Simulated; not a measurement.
# W3MoTe8: results and run times by method

The system is a crystal of composition W3MoTe8. A run at the r²SCAN level (12 atoms, 12×12×1 k mesh) needed 10 min, on 4 threads of an AMD EPYC 7R43 (Zen 3).

Cell: 12 atoms, space group P3m1, edges of 3.558, 3.558 and 41.801 Å, angles of 90°, 90° and 120°, 38.19 Å³ per atom. Single points with forces and stress, computed with an electronic-structure code. Settings: no spin polarisation. Each one ran with 4 threads of an AMD EPYC 7R43 (Zen 3).

| Method | Basis | k mesh | Gap (eV) | Pressure (GPa) | Largest force (eV/Å) | Wall time | Notes |
| --- | --- | --- | --- | --- | --- | --- | --- |
| PBE | PAW, 420 eV | 6×6×1 | 0.86 | 0.0 | 0.006 | 17 s |  |
| r²SCAN | PAW, 500 eV | 12×12×1 | 0.93 | −0.8 | 0.304 | 10 min | also bands on a path, DOS and populations |

No cost ratio is given, since the runs differ in settings.

The r²SCAN run was launched with `dft run input.yaml --threads 4 --pin off --max-ram 8192MiB --backend cpu --events-out ev --progress --plain --runs-dir out`.

Times are wall-clock times, each measured once on a host shared with other jobs, which makes it rough. The times of the program are those of a development build of December 2026. Gaps are read on the k mesh, which can miss the band edges. Results belong to these settings; their convergence is not shown here.
